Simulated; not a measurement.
# What HF and r²SCAN cost for C7H6Cl2

C7H6Cl2 (SMILES ClC12C3CC4C3C1C42Cl) has 15 atoms, and is taken here as neutral and with spin multiplicity 1. A run at the r²SCAN-D4/def2-SVP level (164 basis functions) finished in 2.2 s, on 4 threads of an Arm Neoverse V2. Every run below took under ten seconds.

Neighbour distances: C–Cl 1.72 to 1.73 Å, C–C 1.51 to 1.55 Å, C–H 1.07 to 1.09 Å. Single points, run with an electronic-structure code. Hardware for each run: 4 threads of an Arm Neoverse V2.
- r²SCAN-D4 (def2-SVP, 164 functions; no search from other starts): 2.2 s; energy −1189.92091 hartree
- HF (STO-3G, 59 functions): 0.26 s; energy −1174.39182 hartree

No ratio is drawn from the two times, since the runs differ in settings.

The r²SCAN-D4/def2-SVP run was launched with `dft run input.yaml --threads 4 --pin off --max-ram 7830MiB --events-out events.jsonl --progress --plain --runs-dir runs`.

Times are wall-clock times, each measured once on a host shared with other jobs, which makes it rough. The times of the program are those of a development build of December 2026. Unless noted, its times include a search for a lower state from other starts. Results belong to these settings; their convergence is not shown here.
